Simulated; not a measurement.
# What r²SCAN and PBE0 cost for B2H2SO

B2H2SO has 6 atoms, and is taken here as neutral and with spin multiplicity 3, which need not be its ground state. A run at the PBE0/def2-TZVPD level (178 basis functions) took 7.8 s, on 2 threads of an Arm Neoverse V2. Every run below took under ten seconds.

Neighbour distances: B–S 1.84 Å, B–O 1.39 Å, B–B 1.94 Å, B–H 1.20 Å. Single point, computed with an electronic-structure code. Settings: def2-TZVPD (178 functions); unrestricted. PBE0 took 7.8 s on 2 threads of an Arm Neoverse V2. Result: energy −524.02146 hartree.

Another geometry was used too. Neighbour distances: B–S 1.82 Å, B–O 1.37 Å, B–B 1.89 Å, B–H 1.16 Å. Single point, run with an electronic-structure code. Settings: def2-SVP (70 functions); unrestricted; no search from other starts. r²SCAN-D4 took 1.7 s on 2 threads of an Arm Neoverse V2. Result: energy −523.92121 hartree.

The PBE0/def2-TZVPD run was launched with `dft run input.yaml --threads 2 --pin off --max-ram 4350MiB --events-out events.jsonl --progress --plain --runs-dir runs`.

Times are wall-clock times, each measured once on a host shared with other jobs, which makes it rough. The times of the program are those of a development build of December 2026. Unless noted, its times include a search for a lower state from other starts. The results hold for the settings shown, and need not be converged.
